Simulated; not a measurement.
# C5H6BOP at 2 levels of theory: results, times and hardware

C5H6BOP (SMILES Bc1ccpc(O)c1) has 14 atoms, and is taken here as neutral and with spin multiplicity 1. A run at the r²SCAN-D4/def2-SVP level (146 basis functions) finished in 12 s, on 2 threads of an AMD EPYC (Zen 3). Every run below took under a minute.

Neighbour distances include: C–P 1.74 to 1.75 Å, C–O 1.36 Å, C–C 1.38 to 1.40 Å, B–C 1.54 Å. Single points, computed with an electronic-structure code. Each run used 2 threads of an AMD EPYC (Zen 3).

| Method | Basis | Energy (hartree) | HOMO–LUMO gap (eV) | Wall time | Notes |
| --- | --- | --- | --- | --- | --- |
| r²SCAN-D4 | def2-SVP (146 functions) | −635.01618 | 2.84 | 12 s | no search from other starts |
| HF | STO-3G (50 functions) | −625.59907 | – | 2.3 s |  |

No cost ratio is given, since the runs differ in settings.

The r²SCAN-D4/def2-SVP run was launched with `dft run input.yaml --threads 2 --pin off --max-ram 5220MiB --events-out events.jsonl --progress --plain --runs-dir runs`.

Times are wall-clock times, each measured once on a host shared with other jobs, which makes it rough. The program was a development build of December 2026, and later builds may differ in speed. Unless noted, its times include a search for a lower state from other starts. The results hold for the settings shown, and need not be converged.
